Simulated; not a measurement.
# How long does r²SCAN take for Ca2Cu6P5?

The system is a crystal of composition Ca2Cu6P5. A run at the r²SCAN level (13 atoms, 8×8×8 k mesh) finished in 18 s, on 8 threads of an Intel Xeon 6975P-C (Granite Rapids). Every run below took under a minute.

Cell: 13 atoms, space group I4/mmm, edges of 12.647 Å, angles of 161.7°, 161.7° and 26°, 15.30 Å³ per atom. Single points with forces, stress and populations, computed with an electronic-structure code. Settings: an 8×8×8 k mesh; no spin polarisation. Hardware for each run: 8 threads of an Intel Xeon 6975P-C (Granite Rapids).

| Method | Basis | Gap (eV) | Pressure (GPa) | Largest force (eV/Å) | Wall time | Notes |
| --- | --- | --- | --- | --- | --- | --- |
| LDA | PAW, 420 eV | none | −8.2 | 0.299 | 8.4 s |  |
| PBEsol | PAW, 420 eV | none | −4.8 | 0.191 | 8.5 s |  |
| r²SCAN | PAW, 500 eV | none | −2.3 | 0.063 | 18 s | also fields on a grid |

No ratio to LDA is drawn for r²SCAN, since the runs differ in settings.

The r²SCAN run was launched with `dft run input.yaml --threads 8 --pin off --max-ram 14336MiB --backend cpu --events-out ev --progress --plain --runs-dir out`.

Each time is the wall time of a single run on a shared host, where other jobs can slow it. The program was a development build of December 2026, and later builds may differ in speed. The results hold for the settings shown, and need not be converged.
